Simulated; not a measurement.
# C2H2SSi at 3 levels of theory: results, times and hardware

C2H2SSi (SMILES [CH]1C=[Si-]S1) has 6 atoms, and is taken here with a charge of −1 and with spin multiplicity 2. A run at the CCSD(T)/def2-SVPD level (107 basis functions) took 23 s, on 2 threads of an Intel Xeon at 2.5 GHz (Skylake/Cascade Lake).

Neighbour distances include: Si–S 2.45 Å, C–S 1.81 Å, Si–C 1.90 Å, C–C 1.38 Å. Single points, computed with an electronic-structure code. Settings: unrestricted. Each run used 2 threads of an Intel Xeon at 2.5 GHz (Skylake/Cascade Lake).

| Method | Basis | Energy (hartree) | Correlation energy (hartree) | Wall time | Notes |
| --- | --- | --- | --- | --- | --- |
| MP2 | def2-TZVPPD (207 functions) | −763.96105 | −0.58405 | 20 s | 12 frozen orbitals |
| CCSD(T) | def2-SVPD (107 functions) | −763.61982 | −0.55740 | 23 s | 12 frozen orbitals |

No ratio is drawn from the two times, since the runs differ in settings. ⟨S²⟩ of the unrestricted determinant reaches 0.96, against 0.75 for a pure spin state.

Another geometry was used too. Neighbour distances include: Si–S 2.42 Å, C–S 1.75 Å, Si–C 1.86 Å, C–C 1.35 Å. Single point, computed with an electronic-structure code. Settings: def2-SVPD (107 functions); unrestricted; no search from other starts. r²SCAN-D4 took 5.4 s on 2 threads of an Intel Xeon at 2.5 GHz (Skylake/Cascade Lake). Result: energy −764.72467 hartree.

The highest filled level lies above zero in at least one run, where the extra charge is then held only by the finite basis.

The CCSD(T)/def2-SVPD run was launched with `dft run input.yaml --threads 2 --pin off --max-ram 4350MiB --events-out events.jsonl --progress --plain --runs-dir runs`.

Times are wall-clock times, each measured once on a host shared with other jobs, which makes it rough. The times of the program are those of a development build of December 2026. Unless noted, its times include a search for a lower state from other starts. Results belong to these settings; their convergence is not shown here.
